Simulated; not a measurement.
# AlNH2: results and run times by method

AlNH2 has 4 atoms, and is taken here with a charge of +1 and with spin multiplicity 2. A run at the full CI/6-31G level (26 basis functions) needed 25 s, on one NVIDIA H100 GPU and 2 threads of an AMD EPYC 7R13 (Zen 3). Every run below took under a minute.

Neighbour distances: Al–N 1.81 Å, Al–H 1.58 Å. Single points, run with an electronic-structure code.

| Method | Basis | Energy (hartree) | Correlation energy (hartree) | Wall time | Hardware | Notes |
| --- | --- | --- | --- | --- | --- | --- |
| BLYP | cc-pVDZ (42 functions) | −297.85209 | – | 8.0 s | 1 thread, AMD EPYC 7R13 (Zen 3) | unrestricted |
| PBE | cc-pVDZ (42 functions) | −297.64804 | – | 7.5 s | 1 thread, AMD EPYC 7R13 (Zen 3) | unrestricted |
| r²SCAN | cc-pVDZ (42 functions) | −297.79664 | – | 22 s | 1 thread, AMD EPYC 7R13 (Zen 3) | unrestricted |
| HF | cc-pVDZ (42 functions) | −297.08080 | – | 1.2 s | 1 thread, AMD EPYC 7R13 (Zen 3) | unrestricted |
| B3LYP | cc-pVDZ (42 functions) | −297.87602 | – | 9.0 s | 1 thread, AMD EPYC 7R13 (Zen 3) | unrestricted |
| PBE0 | cc-pVDZ (42 functions) | −297.66878 | – | 8.0 s | 1 thread, AMD EPYC 7R13 (Zen 3) | unrestricted |
| ωB97M-V | cc-pVDZ (42 functions) | −297.80068 | – | 24 s | 1 thread, AMD EPYC 7R13 (Zen 3) | unrestricted |
| B2PLYP | cc-pVDZ (42 functions) | −297.67332 | – | 9.0 s | 1 thread, AMD EPYC 7R13 (Zen 3) | 6 frozen orbitals; unrestricted |
| RPA@PBE | cc-pVDZ (42 functions) | −297.38440 | −0.35587 | 8.0 s | 1 thread, AMD EPYC 7R13 (Zen 3) | 6 frozen orbitals; unrestricted |
| full CI | 6-31G (26 functions) | −297.12139 | – | 25 s | 1 × NVIDIA H100 + 2 threads, AMD EPYC 7R13 (Zen 3) | 6 frozen orbitals; restricted open-shell |

No ratio to PBE/cc-pVDZ is drawn for the higher levels, because of different hardware or settings or searches for a lower state. ⟨S²⟩ of the unrestricted determinant reaches 1.68, against 0.75 for a pure spin state. A busy host probably lengthened the run of full CI/6-31G.

The full CI/6-31G run was launched with `dft run in.yaml --threads 2 --pin off --events-out ev --progress --plain --max-ram 24576MiB --backend cuda --devices 0, --max-vram 18GiB`.

Times are wall-clock times, each measured once on a shared host, where other jobs can slow it. Other jobs may have used the GPU too. The times of the program are those of a development build of December 2026. Unless noted, its times include a search for a lower state from other starts. Results belong to these settings; their convergence is not shown here.
